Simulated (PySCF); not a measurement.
# What BLYP and TPSS cost for ErN2H4

ErN2H4 has 7 atoms, and is taken here with a charge of +1 and with spin multiplicity 1. A run at the TPSS level (81 basis functions) finished in 5.2 s in PySCF, on 2 threads of an Arm Neoverse V1, building on an earlier run. Every run below took under ten seconds.

Neighbour distances: Er–N 2.05 Å, Er–H 2.74 Å, N–H 1.02 Å. Single points with forces, run with PySCF 2.14.0. Settings: Er lcecp-1-SVP with ECP57, N def2-SVP, H def2-SVP (81 functions); density fitting; 11 f electrons in the core, outside the multiplicity; started from an earlier run. Each run used 2 threads of an Arm Neoverse V1.

| Method | Energy (hartree) | HOMO–LUMO gap (eV) | Wall time |
| --- | --- | --- | --- |
| BLYP | −149.83166 | 2.69 | 3.6 s |
| TPSS | −149.91492 | 3.12 | 5.2 s |

No ratio is drawn from the two times, because of a start from an earlier run.

The TPSS run was launched with `OMP_NUM_THREADS=2 python run.py`.

Times are wall-clock times, each measured once on a host shared with other jobs, which makes it rough. Results belong to these settings; their convergence is not shown here.
